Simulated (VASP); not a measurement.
How long does HSE06 take for ScGe2?

The system is a crystal of composition ScGe2. A run at the HSE06 level (3 atoms, 4×4×3 k mesh) needed 28 min in VASP, with 1 MPI rank on an Intel Xeon.

Cell: 3 atoms, space group P6/mmm, edges of 3.790, 3.790 and 4.007 Å, angles of 90°, 90° and 60°, 16.61 Å³ per atom. Single points with forces and stress, run with VASP 6.6.1. Settings: no spin polarisation. Each one ran with 1 MPI rank on an Intel Xeon.

Method  Basis                      k mesh   Gap (eV)  Pressure (GPa)  Largest force (eV/Å)  Wall time
PBE     PAW (Ge_d, Sc_sv), 500 eV  10×10×8  none      27.0            0.005                 2.2 min
HSE06   PAW (Ge_d, Sc_sv), 410 eV  4×4×3    none      25.4            0.005                 28 min

No cost ratio is given, since the runs differ in settings. The time of HSE06 includes a first step with PBE, which took 11 s.

Each step of the HSE06 run was launched with:
    mpirun -np 1 vasp_std > vasp.out

Times are wall-clock times, each measured once on a host shared with other jobs, which makes it rough. The 4×4×3 mesh is coarse, and a denser one would cost more. Results belong to these settings; their convergence is not shown here.
